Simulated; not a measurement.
# The cost of calculations on C2H2AlN

C2H2AlN (SMILES N#C[CH-][AlH+]) has 6 atoms, and is taken here as neutral and with spin multiplicity 1. A run at the r²SCAN-D4/def2-SVP level (70 basis functions) finished in 0.99 s, on 2 threads of an Arm Neoverse V1. Every run below took under ten seconds.

Neighbour distances include: Al–C 1.89 Å, C–N 1.15 Å, C–C 1.42 Å, Al–H 1.58 Å. Single points, computed with an electronic-structure code. Each one ran with 2 threads of an Arm Neoverse V1.

| Method | Basis | Energy (hartree) | Wall time | Notes |
| --- | --- | --- | --- | --- |
| r²SCAN-D4 | def2-SVP (70 functions) | −374.19712 | 0.99 s | no search from other starts |
| HF | STO-3G (26 functions) | −368.56640 | 0.10 s |  |

No ratio is drawn from the two times, since the runs differ in settings.

The r²SCAN-D4/def2-SVP run was launched with `dft run input.yaml --threads 2 --pin off --max-ram 4350MiB --events-out events.jsonl --progress --plain --runs-dir runs`.

Each time is the wall time of a single run on a shared host, where other jobs can slow it. The times of the program are those of a development build of December 2026. Unless noted, its times include a search for a lower state from other starts. Results belong to these settings; their convergence is not shown here.
